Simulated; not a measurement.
# How long does CCSD(T) take for CH7AlOSi2?

CH7AlOSi2 (SMILES [AlH2][CH]1O[SiH2][SiH2]1) has 12 atoms, and is taken here as neutral and with spin multiplicity 1. A run at the CCSD(T)/def2-TZVPP level (286 basis functions) finished in 51 s, on 4 threads of an Intel Xeon 6975P-C (Granite Rapids).

Neighbour distances include: Si–Si 2.32 Å, Si–O 1.67 Å, Si–C 1.93 Å, Al–C 1.96 Å. Single points, computed with an electronic-structure code. Hardware for each run: 4 threads of an Intel Xeon 6975P-C (Granite Rapids).

| Method | Basis | Energy (hartree) | Correlation energy (hartree) | HOMO–LUMO gap (eV) | Dipole (D) | Wall time | Notes |
| --- | --- | --- | --- | --- | --- | --- | --- |
| PBE-D4 | def2-TZVPP (286 functions) | −938.43497 | – | 3.59 | 1.12 | 1.9 s | also forces |
| r²SCAN-D4 | def2-TZVPP (286 functions) | −938.86206 | – | 4.12 | 1.15 | 3.2 s | also forces |
| B3LYP-D4 | def2-TZVPP (286 functions) | −939.09158 | – | 5.16 | 1.24 | 3.8 s | also forces |
| PBE0-D4 | def2-TZVPP (286 functions) | −938.52121 | – | 5.56 | – | 2.5 s |  |
| ωB97X-V | def2-TZVPP (286 functions) | −938.83786 | – | 9.71 | – | 5.5 s |  |
| B2PLYP | def2-TZVPP (286 functions) | −938.55442 | – | – | – | 4.2 s | 17 frozen orbitals |
| MP2 | def2-QZVPP (534 functions) | −937.44951 | −0.77839 | – | – | 17 s | 17 frozen orbitals |
| CCSD(T) | def2-TZVPP (286 functions) | −937.45290 | −0.81229 | – | – | 51 s | 17 frozen orbitals |

At the same numerical settings on the same kind of machine, r²SCAN-D4/def2-TZVPP took about 1.6 times as long as PBE-D4/def2-TZVPP, and B3LYP-D4/def2-TZVPP about 2.0 times. No ratio to PBE-D4/def2-TZVPP is drawn for the other higher levels, since the runs differ in settings.

The CCSD(T)/def2-TZVPP run was launched with `dft run in.yaml --threads 4 --pin off --events-out ev --progress --plain --max-ram 10444MiB`.

Each time is the wall time of a single run on a host shared with other jobs, which makes it rough. The program was a development build of December 2026, and later builds may differ in speed. Unless noted, its times include a search for a lower state from other starts. Results belong to these settings; their convergence is not shown here.
